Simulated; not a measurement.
# C6H5NO2: results and run times by method

C6H5NO2 (SMILES C=Cc1ncoc1C=O) has 14 atoms, and is taken here as neutral and with spin multiplicity 1. A run at the CCSD(T)/def2-SVP level (151 basis functions) took 2.5 min, on 2 threads of an Intel Xeon at 2.5 GHz (Skylake/Cascade Lake). Every run below took under five minutes.

Neighbour distances: C–O 1.21 to 1.38 Å, C–N 1.30 to 1.39 Å, C–C 1.34 to 1.45 Å, C–H 1.09 to 1.12 Å. Single points, computed with an electronic-structure code. Each run used 2 threads of an Intel Xeon at 2.5 GHz (Skylake/Cascade Lake).

| Method | Basis | Energy (hartree) | Correlation energy (hartree) | Wall time | Notes |
| --- | --- | --- | --- | --- | --- |
| MP2 | def2-TZVPP (349 functions) | −436.00374 | −1.58900 | 50 s | 9 frozen orbitals |
| CCSD(T) | def2-SVP (151 functions) | −435.30257 | −1.38717 | 2.5 min | 9 frozen orbitals |

No ratio is drawn from the two times, since the runs differ in settings.

Another geometry was used too. Neighbour distances: C–O 1.21 to 1.37 Å, C–N 1.29 to 1.37 Å, C–C 1.33 to 1.44 Å, C–H 1.07 to 1.11 Å. Single point, run with an electronic-structure code. Settings: def2-SVP (151 functions); no search from other starts. r²SCAN-D4 took 6.0 s on 2 threads of an Intel Xeon at 2.5 GHz (Skylake/Cascade Lake). Result: energy −436.24533 hartree, HOMO–LUMO gap 3.32 eV.

The CCSD(T)/def2-SVP run was launched with `dft run input.yaml --threads 2 --pin off --max-ram 5220MiB --events-out events.jsonl --progress --plain --runs-dir runs`.

Times are wall-clock times, each measured once on a host shared with other jobs, which makes it rough. The times of the program are those of a development build of December 2026. Unless noted, its times include a search for a lower state from other starts. The results hold for the settings shown, and need not be converged.
